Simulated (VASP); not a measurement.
# Timings for CdF2: PBE and r²SCAN

The system is a periodic cell of composition CdF2. A run at the r²SCAN level (24 atoms, 2×2×2 k mesh) needed 25 min in VASP, with 1 MPI rank on an AMD EPYC (Zen 5).

Cell: 24 atoms, space group P1, edges of 7.587 Å, angles of 60°, 12.87 Å³ per atom. Single point with forces and stress, run with VASP 6.6.1. Settings: plane waves to 580 eV with PAW (Cd, F); a 2×2×2 k mesh; no spin polarisation. r²SCAN took 25 min with 1 MPI rank on an AMD EPYC (Zen 5). Result: gap 3.70 eV, pressure 3.9 GPa, largest force 1.537 eV/Å.

The forces show that the atoms are well away from equilibrium. The time of r²SCAN includes a first step with PBE, which took 7.0 min.

Another cell: 24 atoms, space group P1, edges of 7.739 Å, angles of 60°, 13.65 Å³ per atom. Single point with forces and stress, computed with VASP 6.6.1. Settings: plane waves to 520 eV with PAW (Cd, F); a 2×2×2 k mesh; no spin polarisation. PBE took 17 min with 1 MPI rank on an Intel Xeon Platinum 8259CL (Cascade Lake). Result: gap 2.29 eV, pressure 6.5 GPa, largest force 2.954 eV/Å.

The forces show that the atoms are well away from equilibrium.

Each step of the r²SCAN run was launched with `mpirun -np 1 vasp_std > vasp.out`.

Each time is the wall time of a single run on a host shared with other jobs, which makes it rough. Gaps are read on the k mesh, which can miss the band edges. Results belong to these settings; their convergence is not shown here.
